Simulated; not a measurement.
# The cost of calculations on CH7B2O

CH7B2O (SMILES B[OH+]BC) has 11 atoms, and is taken here with a charge of +1 and with spin multiplicity 3, which need not be its ground state. A run at the PBE0/def2-TZVPD level (214 basis functions) finished in 14 s, on 1 thread of an Arm Neoverse V2.

Neighbour distances include: B–O 1.44 to 1.48 Å, B–C 1.52 Å, O–H 0.98 Å, C–H 1.10 to 1.11 Å. Single point, computed with an electronic-structure code. Settings: def2-TZVPD (214 functions); unrestricted. PBE0 took 14 s on 1 thread of an Arm Neoverse V2. Result: energy −166.63525 hartree.

Another geometry was used too. Neighbour distances include: B–O 1.38 to 1.42 Å, B–C 1.54 Å, O–H 0.97 Å, C–H 1.09 Å. Single point, computed with an electronic-structure code. Settings: def2-SVP (91 functions); unrestricted; no search from other starts. r²SCAN-D4 took 3.9 s on 1 thread of an Arm Neoverse V2. Result: energy −166.55506 hartree.

The PBE0/def2-TZVPD run was launched with `dft run input.yaml --threads 1 --pin off --max-ram 2610MiB --events-out events.jsonl --progress --plain --runs-dir runs`.

Times are wall-clock times, each measured once on a shared host, where other jobs can slow it. The program was a development build of December 2026, and later builds may differ in speed. Unless noted, its times include a search for a lower state from other starts. Results belong to these settings; their convergence is not shown here.
